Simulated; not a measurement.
What r²SCAN and CCSD(T) cost for CH4F4GeSi

CH4F4GeSi (SMILES [F][GeH2][SiH2]C(F)(F)F) has 11 atoms, and is taken here as neutral and with spin multiplicity 1. A run at the CCSD(T)/def2-SVP level (140 basis functions) finished in 19 s, on 2 threads of an Intel Xeon 6975P-C (Granite Rapids). Every run below took under a minute.

Neighbour distances include: Ge–Si 2.40 Å, Ge–F 1.77 Å, Si–C 1.95 Å, C–F 1.35 to 1.36 Å. Single points, computed with an electronic-structure code. Each one ran with 2 threads of an Intel Xeon 6975P-C (Granite Rapids).

Method   Basis                       Energy (hartree)  Correlation energy (hartree)  Wall time  Notes
MP2      def2-TZVPP (301 functions)  −2804.01921       −1.52796                      8.4 s      19 frozen orbitals
CCSD(T)  def2-SVP (140 functions)    −2802.82531       −1.25357                      19 s       19 frozen orbitals

No ratio is drawn from the two times, since the runs differ in settings.

Another geometry was used too. Neighbour distances include: Ge–Si 2.36 Å, Ge–F 1.76 Å, Si–C 1.94 Å, C–F 1.34 to 1.35 Å. Single point, run with an electronic-structure code. Settings: def2-SVP (140 functions); no search from other starts. r²SCAN-D4 took 1.4 s on 2 threads of an Intel Xeon 6975P-C (Granite Rapids). Result: energy −2805.49428 hartree, HOMO–LUMO gap 5.88 eV.

The CCSD(T)/def2-SVP run was launched with:
    dft run input.yaml --threads 2 --pin off --max-ram 5220MiB --events-out events.jsonl --progress --plain --runs-dir runs

Times are wall-clock times, each measured once on a host shared with other jobs, which makes it rough. The program was a development build of December 2026, and later builds may differ in speed. Unless noted, its times include a search for a lower state from other starts. Results belong to these settings; their convergence is not shown here.
